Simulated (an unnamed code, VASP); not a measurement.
How long does r²SCAN take for ZnF2?

The system is a crystal of composition ZnF2. A relaxation of cell and atoms at the r²SCAN+rVV10 level (3 atoms, 12×12×6 k mesh) took 19 s in the unnamed code, on 2 threads of an Intel Xeon 6975P-C (Granite Rapids).

Starting cell: 3 atoms, space group P-3m1, edges of 3.120, 3.120 and 4.876 Å, angles of 90°, 90° and 120°, 13.70 Å³ per atom. Relaxation of cell and atoms, run with the unnamed code. Settings: plane waves to 500 eV with PAW; a 12×12×6 k mesh; no spin polarisation. r²SCAN+rVV10 took 19 s on 2 threads of an Intel Xeon 6975P-C (Granite Rapids). Result: relaxed volume 11.79 Å³/atom, gap 4.63 eV.

Another cell: 3 atoms, space group P-3m1, edges of 3.177, 3.177 and 5.102 Å, angles of 90°, 90° and 120°, 14.87 Å³ per atom. Single point with forces and stress, computed with VASP 6.6.1. Settings: plane waves to 520 eV with PAW (F, Zn); a 14×14×8 k mesh; no spin polarisation; PBE. Result: gap 4.11 eV, pressure 0.4 GPa, largest force 0.050 eV/Å.

A busy host probably lengthened the run of PBE.

The r²SCAN+rVV10 run was launched with:
    dft run input.yaml --threads 2 --pin off --max-ram 2211MiB --backend cpu --events-out ev --progress --plain --runs-dir out

Each time is the wall time of a single run on a shared host, where other jobs can slow it. The times of the unnamed code are those of a development build of December 2026. Gaps are read on the k mesh, which can miss the band edges. Results belong to these settings; their convergence is not shown here.
